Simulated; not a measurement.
# The cost of calculations on C2H6Cu

C2H6Cu has 9 atoms, and is taken here as neutral and with spin multiplicity 2. A run at the CCSD(T)/def2-TZVP level (143 basis functions) took 53 s, on 4 threads of an Arm Neoverse V1, building on an earlier run. Every run below took under a minute.

Neighbour distances: Cu–C 1.93 Å, C–H 1.10 Å. Single points, computed with an electronic-structure code. Settings: unrestricted. Each one ran with 4 threads of an Arm Neoverse V1.

| Method | Basis | Energy (hartree) | Correlation energy (hartree) | Wall time | Notes |
| --- | --- | --- | --- | --- | --- |
| PBE-D4 | def2-TZVP (143 functions) | −1719.95089 | – | 2.6 s | no search from other starts; started from an earlier run |
| revPBE-D4 | def2-TZVP (143 functions) | −1720.20225 | – | 2.1 s | no search from other starts; started from an earlier run |
| B97M-V | def2-TZVP (143 functions) | −1719.96830 | – | 9.6 s | no search from other starts; started from an earlier run |
| r²SCAN-D4 | def2-TZVP (143 functions) | −1720.24720 | – | 4.8 s | no search from other starts; started from an earlier run |
| HF | 6-31G (57 functions) | −1717.83557 | – | 0.60 s | no search from other starts |
| BHLYP-D4 | def2-TZVP (143 functions) | −1720.19994 | – | 7.0 s | no search from other starts; started from an earlier run |
| LC-ωPBE | def2-TZVP (143 functions) | −1720.04838 | – | 6.0 s | no search from other starts; started from an earlier run |
| ωB97X-V | def2-TZVP (143 functions) | −1720.11670 | – | 23 s | no search from other starts; started from an earlier run |
| PBE-QIDH | def2-TZVP (143 functions) | −1719.64906 | – | 5.5 s | 11 frozen orbitals; no search from other starts; started from an earlier run |
| RPA@r²SCAN | def2-mTZVPP (101 functions) | −1719.26279 | −1.19681 | 17 s | no frozen orbitals |
| CCSD(T) | def2-TZVP (143 functions) | −1718.91071 | −0.75163 | 53 s | 11 frozen orbitals; no search from other starts; started from an earlier run |

No ratio to PBE-D4/def2-TZVP is drawn for the higher levels, because of different settings or a start from an earlier run.

The CCSD(T)/def2-TZVP run was launched with `dft run in.yaml --threads 4 --pin off --events-out ev --progress --plain --max-ram 3916MiB`.

Times are wall-clock times, each measured once on a shared host, where other jobs can slow it. The program was a development build of December 2026, and later builds may differ in speed. Unless noted, its times include a search for a lower state from other starts. The results hold for the settings shown, and need not be converged.
